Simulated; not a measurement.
# How long does BHLYP take for CH2FN?

CH2FN has 5 atoms, and is taken here with a charge of −1 and with spin multiplicity 2. A run at the BHLYP/x2c-TZVPPall level (121 basis functions) finished in 3.1 s, on 2 threads of an Arm Neoverse V2. Every run below took under ten seconds.

Neighbour distances: C–F 1.45 Å, C–N 1.28 Å, N–H 1.01 Å, C–H 1.23 Å. The geometry need not be a minimum. Single point with forces, run with an electronic-structure code. Settings: x2c-TZVPPall (121 functions); unrestricted. BHLYP took 3.1 s on 2 threads of an Arm Neoverse V2. Result: energy −193.91462 hartree.

Another geometry was used too. Neighbour distances: C–F 1.55 Å, C–N 1.15 Å, N–H 0.97 Å, C–H 1.20 Å. The geometry need not be a minimum. Single point with forces, run with an electronic-structure code. Settings: 6-31++G** (66 functions); restricted open-shell. PBEsol-D3(BJ) took 2.4 s on 2 threads of an Arm Neoverse V2. Result: energy −192.96190 hartree.

The BHLYP/x2c-TZVPPall run was launched with `dft run in.yaml --threads 2 --pin off --events-out ev --progress --plain --max-ram 4352MiB`.

Each time is the wall time of a single run on a host shared with other jobs, which makes it rough. The times of the program are those of a development build of December 2026. Unless noted, its times include a search for a lower state from other starts. The results hold for the settings shown, and need not be converged.
